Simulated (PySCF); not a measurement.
# Timings for EuH6S3: BLYP, CAM-B3LYP and more

EuH6S3 has 10 atoms, and is taken here with a charge of +3 and with spin multiplicity 1. A run at the CAM-B3LYP level (117 basis functions) finished in 11 s in PySCF, on 2 threads of an Arm Neoverse V2, building on an earlier run.

Neighbour distances: Eu–S 2.89 to 2.90 Å, S–H 1.37 Å. Single points with forces, computed with PySCF 2.14.0. Settings: Eu lcecp-1-SVP with ECP52, S def2-SVP, H def2-SVP (117 functions); density fitting; 6 f electrons in the core, outside the multiplicity; started from an earlier run. Each one ran with 2 threads of an Arm Neoverse V2.

| Method | Energy (hartree) | HOMO–LUMO gap (eV) | Wall time |
| --- | --- | --- | --- |
| BLYP | −1231.95123 | 2.84 | 7.7 s |
| revPBE | −1231.82232 | 3.03 | 7.2 s |
| r²SCAN | −1231.92848 | 3.51 | 12 s |
| CAM-B3LYP | −1231.97502 | 7.18 | 11 s |

No ratio to BLYP is drawn for r²SCAN or CAM-B3LYP, because of a start from an earlier run.

The CAM-B3LYP run was launched with `OMP_NUM_THREADS=2 python run.py`.

Each time is the wall time of a single run on a host shared with other jobs, which makes it rough. The results hold for the settings shown, and need not be converged.
